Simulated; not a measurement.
# The cost of calculations on C4H9GaO2

C4H9GaO2 has 16 atoms, and is taken here as neutral and with spin multiplicity 1. A run at the CCSD(T)/def2-SVP level (161 basis functions) needed 3.4 min, on 2 threads of an Intel Xeon at 2.5 GHz (Skylake/Cascade Lake). Every run below took under five minutes.

Neighbour distances include: Ga–O 1.80 to 2.32 Å, Ga–C 1.96 to 2.01 Å, C–O 1.24 to 1.40 Å, C–C 1.47 Å. Single points, computed with an electronic-structure code. Each one ran with 2 threads of an Intel Xeon at 2.5 GHz (Skylake/Cascade Lake).

| Method | Basis | Energy (hartree) | Correlation energy (hartree) | HOMO–LUMO gap (eV) | Dipole (D) | Wall time | Notes |
| --- | --- | --- | --- | --- | --- | --- | --- |
| PBE0 | def2-SVPD (236 functions) | −2232.09974 | – | 5.79 | 2.45 | 30 s | also forces |
| MP2 | def2-TZVPP (360 functions) | −2231.20605 | −1.38143 | – | – | 54 s | 15 frozen orbitals |
| CCSD(T) | def2-SVP (161 functions) | −2230.44194 | −1.22398 | – | – | 3.4 min | 15 frozen orbitals |

No ratio to PBE0/def2-SVPD is drawn for MP2/def2-TZVPP or CCSD(T)/def2-SVP, since the runs differ in settings.

The CCSD(T)/def2-SVP run was launched with `dft run input.yaml --threads 2 --pin off --max-ram 5220MiB --events-out events.jsonl --progress --plain --runs-dir runs`.

Times are wall-clock times, each measured once on a host shared with other jobs, which makes it rough. The program was a development build of December 2026, and later builds may differ in speed. Unless noted, its times include a search for a lower state from other starts. The results hold for the settings shown, and need not be converged.
